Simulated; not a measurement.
# WF: results and run times by method

WF has 2 atoms, and is taken here with a charge of +1 and with spin multiplicity 1. A run at the CCSD(T)/def2-QZVPP level (138 basis functions) finished in 21 s, on one NVIDIA H100 GPU and 2 threads of an AMD EPYC 7R13 (Zen 3). Every run below took under five minutes.

Neighbour distances: W–F 1.83 Å. Single points, run with an electronic-structure code. Settings: core potential.

| Method | Basis | Energy (hartree) | Correlation energy (hartree) | Wall time | Hardware | Notes |
| --- | --- | --- | --- | --- | --- | --- |
| PBE | def2-TZVPP (87 functions) | −166.50183 | – | 24 s | 1 thread, AMD EPYC 7R13 (Zen 3) | unrestricted |
| r²SCAN | def2-TZVPP (87 functions) | −166.56050 | – | 57 s | 1 thread, AMD EPYC 7R13 (Zen 3) | unrestricted |
| HF | def2-TZVPP (87 functions) | −165.54950 | – | 12 s | 1 thread, AMD EPYC 7R13 (Zen 3) | unrestricted |
| B3LYP | def2-TZVPP (87 functions) | −166.58294 | – | 26 s | 1 thread, AMD EPYC 7R13 (Zen 3) | unrestricted |
| PBE0 | def2-TZVPP (87 functions) | −166.45216 | – | 26 s | 1 thread, AMD EPYC 7R13 (Zen 3) | unrestricted |
| ωB97M-V | def2-TZVPP (87 functions) | −166.44264 | – | 98 s | 1 thread, AMD EPYC 7R13 (Zen 3) | unrestricted |
| PBE-QIDH | def2-TZVPP (87 functions) | −166.24885 | – | 21 s | 1 thread, AMD EPYC 7R13 (Zen 3) | 5 frozen orbitals; unrestricted |
| RPA@PBE | def2-TZVPP (87 functions) | −166.08769 | −0.58568 | 27 s | 1 thread, AMD EPYC 7R13 (Zen 3) | 5 frozen orbitals; unrestricted |
| SC-NEVPT2(4,6) | def2-SVP (46 functions) | −165.64449 | – | 4.6 s | 1 thread, Arm Neoverse V2 | frozen core |
| CCSD(T) | def2-TZVPP (87 functions) | −165.88631 | −0.40650 | 27 s | 1 thread, AMD EPYC 7R13 (Zen 3) | 5 frozen orbitals |
| CCSD(T) | def2-QZVPP (138 functions) | −165.92204 | −0.43604 | 21 s | 1 × NVIDIA H100 + 2 threads, AMD EPYC 7R13 (Zen 3) | 5 frozen orbitals |

No ratio to PBE/def2-TZVPP is drawn for the higher levels, because of different hardware or settings or searches for a lower state. ⟨S²⟩ of the unrestricted determinant reaches 1.98, against 0.00 for a pure spin state.

The CCSD(T)/def2-QZVPP run was launched with `dft run in.yaml --threads 2 --pin off --events-out ev --progress --plain --max-ram 24576MiB --backend cuda --devices 0, --max-vram 18GiB`.

Each time is the wall time of a single run on a shared host, where other jobs can slow it. Other jobs may have used the GPU too. The times of the program are those of a development build of December 2026. Unless noted, its times include a search for a lower state from other starts. The results hold for the settings shown, and need not be converged.
